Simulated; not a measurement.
# Timings for HfTiN2: PBE and r²SCAN

The system is a crystal of composition HfTiN2. A run at the r²SCAN+U level (4 atoms, 7×7×7 k mesh) finished in 86 s, on 2 threads of an Arm Neoverse V2. Every run below took under five minutes.

Cell: 4 atoms, space group R-3m, edges of 5.343 Å, angles of 33.9°, 10.59 Å³ per atom. Single points with forces and stress, computed with an electronic-structure code. Each run used 2 threads of an Arm Neoverse V2.
- PBE (all-electron LAPW; 10×10×10 mesh; no spin polarisation): 36 s; no gap, pressure 4.3 GPa, largest force 0.328 eV/Å
- r²SCAN+U (plane waves to 500 eV with PAW; 7×7×7 mesh; U = 8 eV on Hf, 8 eV on Ti; spin-polarised): 86 s; gap 0.93 eV, pressure 40.7 GPa, largest force 3.400 eV/Å, net moment 2.00 μB

No ratio is drawn from the two times, since the runs differ in settings.

The r²SCAN+U run was launched with `dft run input.yaml --threads 2 --pin off --max-ram 5632MiB --backend cpu --events-out ev --progress --plain --runs-dir out`.

Times are wall-clock times, each measured once on a shared host, where other jobs can slow it. The times of the program are those of a development build of December 2026. With spin, its times can include a search for a lower state. Gaps are read on the k mesh, which can miss the band edges. Some runs may not have reached the lowest state. The results hold for the settings shown, and need not be converged.
